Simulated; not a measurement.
# How long does CCSD(T) take for LiBeH?

LiBeH has 3 atoms, and is taken here as neutral and with spin multiplicity 1. A run at the CCSD(T)/def2-QZVPP level (101 basis functions) finished in 1.7 s, on 1 thread of an Arm Neoverse V2. Every run below took under a minute.

Neighbour distances: Li–Be 2.45 Å, Be–H 1.41 Å, Li–H 1.84 Å. Single points, computed with an electronic-structure code. Settings: def2-QZVPP (101 functions). Each run used 1 thread of an Arm Neoverse V2.

| Method | Energy (hartree) | Correlation energy (hartree) | Wall time | Notes |
| --- | --- | --- | --- | --- |
| BLYP | −22.75866 | – | 13 s | unrestricted |
| PBE | −22.70830 | – | 11 s | unrestricted |
| B97M-V | −22.81921 | – | 35 s | unrestricted |
| r²SCAN | −22.75301 | – | 15 s | unrestricted |
| HF | −22.59185 | – | 1.8 s | unrestricted |
| B3LYP | −22.78645 | – | 8.5 s | unrestricted |
| PBE0 | −22.72005 | – | 6.5 s | unrestricted |
| ωB97M-V | −22.74063 | – | 16 s | unrestricted |
| B2PLYP | −22.72991 | – | 8.0 s | 2 frozen orbitals; unrestricted |
| CCSD(T) | −22.66052 | −0.09006 | 1.7 s | 2 frozen orbitals |

No ratio to PBE is drawn for the higher levels, because of different settings or searches for a lower state. ⟨S²⟩ of the unrestricted determinant reaches 0.83, against 0.00 for a pure spin state.

The CCSD(T) run was launched with `dft run in.yaml --threads 1 --pin off --events-out ev --progress --plain --max-ram 2393MiB`.

Times are wall-clock times, each measured once on a host shared with other jobs, which makes it rough. The program was a development build of December 2026, and later builds may differ in speed. Unless noted, its times include a search for a lower state from other starts. The results hold for the settings shown, and need not be converged.
